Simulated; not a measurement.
# What PBE and r²SCAN cost for Sr5Bi3

The system is a crystal of composition Sr5Bi3. A relaxation of cell and atoms at the r²SCAN level (16 atoms, 6×6×6 k mesh) needed 5.6 min, on 4 threads of an Intel Xeon at 2.7 GHz.

Starting cell: 16 atoms, space group P6_3/mcm, edges of 9.734, 9.734 and 7.572 Å, angles of 90°, 90° and 120°, 38.84 Å³ per atom. Relaxations of cell and atoms, computed with an electronic-structure code. Settings: a 6×6×6 k mesh; no spin polarisation.

| Method | Basis | Relaxed volume (Å³/atom) | Gap (eV) | Wall time | Hardware |
| --- | --- | --- | --- | --- | --- |
| PBE | PAW, 420 eV | 39.20 | none | 14 min | 1 thread, Intel Xeon at 2.7 GHz |
| r²SCAN | PAW, 500 eV | 38.83 | none | 5.6 min | 4 threads, Intel Xeon at 2.7 GHz |

No cost ratio is given, since the runs differ in hardware and settings.

The r²SCAN run was launched with `dft run input.yaml --threads 4 --pin off --max-ram 8192MiB --backend cpu --events-out ev --progress --plain --runs-dir out`.

Times are wall-clock times, each measured once on a shared host, where other jobs can slow it. The times of the program are those of a development build of December 2026. Results belong to these settings; their convergence is not shown here.
